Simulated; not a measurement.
# MgSi11O23: results and run times by method

The system is a supercell of composition MgSi11O23 with a charge of +1 per cell. A run at the HSE06 level (35 atoms, 1×1×1 shifted k mesh) finished in 2.2 min, on 8 threads of an Arm Neoverse V2, building on an earlier run. Every run below took under five minutes.

Cell: 35 atoms, edges of 7.454, 7.454 and 10.042 Å, angles of 70.3°, 70.3° and 71.4°, 13.75 Å³ per atom. Single points with forces, computed with an electronic-structure code. Settings: a 1×1×1 shifted k mesh; spin-polarised; total moment held. Hardware for each run: 8 threads of an Arm Neoverse V2.
- PBE (plane waves to 550 eV with PAW (an earlier set)): 9.1 s; gap 0.24 eV, largest force 0.015 eV/Å, net moment 1.00 μB
- r²SCAN (plane waves to 500 eV with PAW (an earlier set)): 13 s; gap 0.29 eV, largest force 0.421 eV/Å, net moment 1.00 μB
- HSE06 (plane waves to 420 eV with PAW (an earlier set); started from an earlier run; also populations, field gradients and analysis of states): 2.2 min; gap 0.74 eV, largest force 0.552 eV/Å, net moment 1.00 μB

No ratio to PBE is drawn for r²SCAN or HSE06, since the runs differ in settings. At one k point in this cell, the results of HSE06 may be off.

The HSE06 run was launched with `dft run input.yaml --threads 8 --pin off --max-ram 18841MiB --backend cpu --events-out ev --progress --plain --runs-dir out`.

Each time is the wall time of a single run on a host shared with other jobs, which makes it rough. The times of the program are those of a development build of December 2026. With spin, its times can include a search for a lower state. Gaps lie between the cell's highest filled and lowest empty level on the k mesh. The 1×1×1 mesh is coarse, and a denser one would cost more. Results belong to these settings; their convergence is not shown here.
